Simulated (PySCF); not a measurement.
# How long does PBE0 take for C2H11Ge2NSi?

C2H11Ge2NSi (SMILES CN=[CH][GeH2][GeH2][SiH3]) has 17 atoms, and is taken here as neutral and with spin multiplicity 1. An NMR calculation at the PBE0/pcSseg-1 level (212 basis functions) took 75 s in PySCF, on 1 thread of an Arm Neoverse N1. Every run below took under five minutes.

Neighbour distances include: Ge–Ge 2.43 Å, Ge–Si 2.38 Å, Ge–C 1.99 Å, C–N 1.26 to 1.43 Å. NMR calculations, computed with PySCF 2.14.0 (with in-house routines). Settings: pcSseg-1 (212 functions); density fitting. Each one ran with 1 thread of an Arm Neoverse N1.

| Method | Mean C shielding (ppm) | Mean H shielding (ppm) | HOMO–LUMO gap (eV) | Wall time | Notes |
| --- | --- | --- | --- | --- | --- |
| CAM-B3LYP | 68.7 | 27.23 | 8.36 | 95 s |  |
| PBE0 | 71.8 | 27.08 | 5.89 | 75 s | also field gradients |

No ratio is drawn from the two times, since the runs differ in settings.

Times are wall-clock times, each measured once on a shared host, where other jobs can slow it. Results belong to these settings; their convergence is not shown here.
